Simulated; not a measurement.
# CH6OSSi2: results and run times by method

CH6OSSi2 (SMILES O=C([SiH3])[SiH2]S) has 11 atoms, and is taken here as neutral and with spin multiplicity 1. A run at the CCSD(T)/def2-TZVPP level (272 basis functions) took 90 s, on 4 threads of an Intel Xeon Platinum 8488C (Sapphire Rapids).

Neighbour distances include: Si–S 2.12 Å, Si–C 1.94 Å, C–O 1.21 Å, S–H 1.36 Å. Single points, run with an electronic-structure code. Hardware for each run: 4 threads of an Intel Xeon Platinum 8488C (Sapphire Rapids).

| Method | Basis | Energy (hartree) | Correlation energy (hartree) | HOMO–LUMO gap (eV) | Dipole (D) | Wall time | Notes |
| --- | --- | --- | --- | --- | --- | --- | --- |
| LDA | def2-TZVPP (272 functions) | −1089.56719 | – | 2.18 | – | 1.1 s |  |
| revPBE-D4 | def2-TZVPP (272 functions) | −1093.99051 | – | 2.27 | – | 1.6 s |  |
| B97M-V | def2-TZVPP (272 functions) | −1093.91618 | – | 2.76 | – | 5.0 s |  |
| r²SCAN-D4 | def2-TZVPP (272 functions) | −1094.04890 | – | 2.59 | 2.16 | 3.3 s | also forces |
| HSE06-D4 | def2-TZVPP (272 functions) | −1093.65446 | – | 3.83 | – | 2.9 s |  |
| PBE0-D4 | def2-TZVPP (272 functions) | −1093.68135 | – | 4.61 | – | 2.6 s |  |
| r²SCAN0-D4 | def2-TZVPP (272 functions) | −1094.01738 | – | 4.83 | – | 3.9 s |  |
| PBE-QIDH | def2-TZVPP (272 functions) | −1093.39682 | – | – | – | 4.7 s | 17 frozen orbitals |
| MP2 | def2-QZVPP (504 functions) | −1092.60504 | −0.87439 | – | – | 20 s | 17 frozen orbitals |
| RPA@PBE | def2-TZVPP (272 functions) | −1093.01942 | −1.40087 | – | – | 4.1 s | 17 frozen orbitals |
| CCSD(T) | def2-TZVPP (272 functions) | −1092.60431 | −0.90805 | – | – | 90 s | 17 frozen orbitals |

With matching settings and hardware, PBE-QIDH/def2-TZVPP took about 4.1 times as long as LDA/def2-TZVPP, RPA@PBE/def2-TZVPP about 3.5 times and CCSD(T)/def2-TZVPP about 78 times. No ratio to LDA/def2-TZVPP is drawn for r²SCAN-D4/def2-TZVPP or MP2/def2-QZVPP, since the runs differ in settings.

The CCSD(T)/def2-TZVPP run was launched with `dft run in.yaml --threads 4 --pin off --events-out ev --progress --plain --max-ram 10444MiB`.

Times are wall-clock times, each measured once on a host shared with other jobs, which makes it rough. The program was a development build of December 2026, and later builds may differ in speed. Unless noted, its times include a search for a lower state from other starts. The results hold for the settings shown, and need not be converged.
